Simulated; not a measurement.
The cost of calculations on TlS

The system is a crystal of composition TlS. A run at the r²SCAN level (4 atoms, 12×12×6 k mesh) needed 24 s, on 1 thread of an Intel Xeon at 2.7 GHz. Every run below took under five minutes.

Cell: 4 atoms, space group P6_3/mmc, edges of 4.032, 4.032 and 7.219 Å, angles of 90°, 90° and 120°, 25.41 Å³ per atom. Single points with forces and stress, run with an electronic-structure code. Settings: a 12×12×6 k mesh; no spin polarisation. Hardware for each run: 1 thread of an Intel Xeon at 2.7 GHz.

Method  Basis        Gap (eV)  Pressure (GPa)  Wall time  Notes
PBE     PAW, 420 eV  none      0.0             64 s       also bands on a path, DOS, Bader charges, populations and fields on a grid
r²SCAN  PAW, 500 eV  none      −1.5            24 s

No ratio is drawn from the two times, since the runs differ in settings.

The r²SCAN run was launched with:
    dft run input.yaml --threads 1 --pin off --max-ram 2560MiB --backend cpu --events-out ev --progress --plain --runs-dir out

Each time is the wall time of a single run on a host shared with other jobs, which makes it rough. The program was a development build of December 2026, and later builds may differ in speed. Results belong to these settings; their convergence is not shown here.
